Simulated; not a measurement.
# What SVWN5 and PBE0 cost for CH3FGeS

CH3FGeS (SMILES C[S][Ge][F]) has 7 atoms, and is taken here as neutral and with spin multiplicity 3, which need not be its ground state. A run at the PBE0/def2-TZVPD level (204 basis functions) finished in 16 s, on 2 threads of an Arm Neoverse V2. Every run below took under a minute.

Neighbour distances: Ge–S 2.23 Å, Ge–F 1.76 Å, C–S 1.82 Å, C–H 1.10 Å. Single point, run with an electronic-structure code. Settings: def2-TZVPD (204 functions); unrestricted. PBE0 took 16 s on 2 threads of an Arm Neoverse V2. Result: energy −2614.44080 hartree.

Another geometry was used too. Neighbour distances: Ge–S 2.22 Å, Ge–F 1.77 Å, C–S 1.81 Å, C–H 1.09 Å. Single point, computed with an electronic-structure code. Settings: aug-pcseg-2 (270 functions); unrestricted; no search from other starts. SVWN5 took 1.8 s on 4 threads of an Intel Xeon Platinum 8488C (Sapphire Rapids). Result: energy −2609.53194 hartree.

The PBE0/def2-TZVPD run was launched with `dft run input.yaml --threads 2 --pin off --max-ram 5220MiB --events-out events.jsonl --progress --plain --runs-dir runs`.

Each time is the wall time of a single run on a host shared with other jobs, which makes it rough. The times of the program are those of a development build of December 2026. Unless noted, its times include a search for a lower state from other starts. The results hold for the settings shown, and need not be converged.
